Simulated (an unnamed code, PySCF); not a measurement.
# The cost of calculations on CHO2

CHO2 has 4 atoms, and is taken here with a charge of +1 and with spin multiplicity 1. A geometry optimisation at the MP2/def2-TZVPP level (107 basis functions) took 16 s in the unnamed code, on 2 threads of an Intel Xeon Platinum 8259CL (Cascade Lake).

Neighbour distances: C–O 1.18 to 1.32 Å, O–H 0.98 Å. Single points, computed with the unnamed code. Settings: STO-3G (16 functions). Each one ran with 1 thread of an Arm Neoverse V1.

| Method | Energy (hartree) | Correlation energy (hartree) | Wall time | Notes |
| --- | --- | --- | --- | --- |
| PBE | −186.02733 | – | 0.76 s |  |
| SVWN5 | −184.78615 | – | 0.54 s |  |
| r²SCAN | −186.15136 | – | 1.8 s |  |
| HF | −185.30359 | – | 0.08 s |  |
| B3LYP | −186.19695 | – | 0.78 s |  |
| HSE06 | −186.02611 | – | 0.95 s |  |
| ωB97M-V | −186.22139 | – | 13 s |  |
| B2PLYP | −185.98492 | – | 1.1 s | 3 frozen orbitals |
| MP2 | −185.51714 | −0.21355 | 0.10 s | 3 frozen orbitals |
| RPA@PBE | −185.62394 | −0.34471 | 1.2 s | 3 frozen orbitals |
| CCSD(T) | −185.53998 | −0.23639 | 0.14 s | 3 frozen orbitals |
| CCSDT | −185.54089 | −0.23730 | 0.28 s | 3 frozen orbitals |
| CCSDT(Q) | −185.54190 | −0.23831 | 0.32 s | 3 frozen orbitals |
| CCSDTQ | −185.54170 | −0.23811 | 6.3 s | 3 frozen orbitals |
| full CI | −185.54197 | – | 9.6 s | 3 frozen orbitals |

With matching settings and hardware, ωB97M-V took about 7.1 times as long as r²SCAN, B2PLYP about 0.59 times and full CI about 5.4 times. A ratio under one can come from fewer iterations or a quieter host. No ratio to r²SCAN is drawn for the other higher levels, because of different settings, searches for a lower state or a very short run. CCSDTQ lies 1.72 millihartree below CCSD(T).

Neighbour distances at the start: C–O 1.12 to 1.22 Å, O–H 0.98 Å. Geometry optimisations, run with the unnamed code.

| Method | Basis | Energy (hartree) | Correlation energy (hartree) | Wall time | Hardware | Notes |
| --- | --- | --- | --- | --- | --- | --- |
| PBE-D4 | def2-TZVPP (107 functions) | −188.69349 | – | 6.3 s | 2 threads, Intel Xeon Platinum 8259CL (Cascade Lake) |  |
| r²SCAN-D4 | def2-TZVPP (107 functions) | −188.79283 | – | 11 s | 2 threads, Intel Xeon Platinum 8259CL (Cascade Lake) |  |
| B3LYP-D4 | def2-TZVPP (107 functions) | −188.88490 | – | 5.8 s | 2 threads, Intel Xeon Platinum 8259CL (Cascade Lake) |  |
| B2PLYP | def2-TZVPP (107 functions) | −188.76380 | – | 21 s | 2 threads, Intel Xeon Platinum 8259CL (Cascade Lake) | 3 frozen orbitals |
| MP2 | def2-TZVPP (107 functions) | −188.52817 | −0.59655 | 16 s | 2 threads, Intel Xeon Platinum 8259CL (Cascade Lake) | 3 frozen orbitals |
| CCSD(T) | cc-pV(T+d)Z | −188.54513 | −0.62132 | 43 s | 4 threads, AMD EPYC 9R45 (Zen 5) | 3 frozen orbitals |

No ratio to PBE-D4/def2-TZVPP is drawn for the higher levels, because of different hardware or settings or possibly different numbers of steps.

Neighbour distances: C–O 1.18 to 1.32 Å, O–H 0.98 Å. Single points, computed with PySCF 2.14.0. Settings: STO-6G (16 functions). Each one ran with 1 thread of an Arm Neoverse V1.

| Method | Energy (hartree) | Correlation energy (hartree) | HOMO–LUMO gap (eV) | Notes |
| --- | --- | --- | --- | --- |
| PBE | −187.82680 | – | 2.60 |  |
| r²SCAN | −187.95556 | – | 3.05 |  |
| B3LYP | −187.99874 | – | 4.90 |  |
| B2PLYP | −187.78099 | – | – | 3 frozen orbitals |
| MP2 | −187.30231 | −0.21502 | – | 3 frozen orbitals |
| CISD | −187.29632 | −0.20903 | – | 3 frozen orbitals |
| CCSD(T) | −187.32560 | −0.23831 | – | 3 frozen orbitals |
| CCSDT(Q) | −187.32757 | −0.24028 | – | 3 frozen orbitals |

CCSDT(Q) lies 1.97 millihartree below CCSD(T).

The MP2/def2-TZVPP run was launched with `dft run input.yaml --threads 2 --pin off --max-ram 5120MiB --backend cpu --events-out ev --progress --plain --runs-dir out`.

Each time is the wall time of a single run on a shared host, where other jobs can slow it. The unnamed code was a development build of December 2026, and later builds may differ in speed. Unless noted, its times include a search for a lower state from other starts. The results hold for the settings shown, and need not be converged.
